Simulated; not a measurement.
AuAgCl4 at 2 levels of theory: results, times and hardware

The system is a crystal of composition AuAgCl4. A relaxation of cell and atoms at the r²SCAN+rVV10 level (6 atoms, 6×6×4 k mesh) needed 2.1 min, on 2 threads of an AMD EPYC 9R45 (Zen 5). Every run below took under five minutes.

Starting cell: 6 atoms, space group C2/m, edges of 6.631, 6.631 and 6.775 Å, angles of 124°, 124° and 33.9°, 22.48 Å³ per atom. Relaxation of cell and atoms, computed with an electronic-structure code. Settings: plane waves to 500 eV with PAW; a 6×6×4 k mesh; no spin polarisation. r²SCAN+rVV10 took 2.1 min on 2 threads of an AMD EPYC 9R45 (Zen 5). Result: relaxed volume 22.88 Å³/atom, no gap.

Starting cell: 6 atoms, space group P1, edges of 6.618, 6.591 and 6.840 Å, angles of 124.9°, 124.6° and 33.9°, 22.29 Å³ per atom. Relaxation of cell and atoms, run with an electronic-structure code. Settings: plane waves to 420 eV with PAW; a 6×6×4 k mesh; no spin polarisation. PBEsol took 2.2 min on 2 threads of an AMD EPYC 9R45 (Zen 5). Result: relaxed volume 25.86 Å³/atom, gap 0.33 eV.

The r²SCAN+rVV10 run was launched with:
    dft run input.yaml --threads 2 --pin off --max-ram 2211MiB --backend cpu --events-out ev --progress --plain --runs-dir out

Times are wall-clock times, each measured once on a shared host, where other jobs can slow it. The times of the program are those of a development build of December 2026. Gaps are read on the k mesh, which can miss the band edges. Results belong to these settings; their convergence is not shown here.
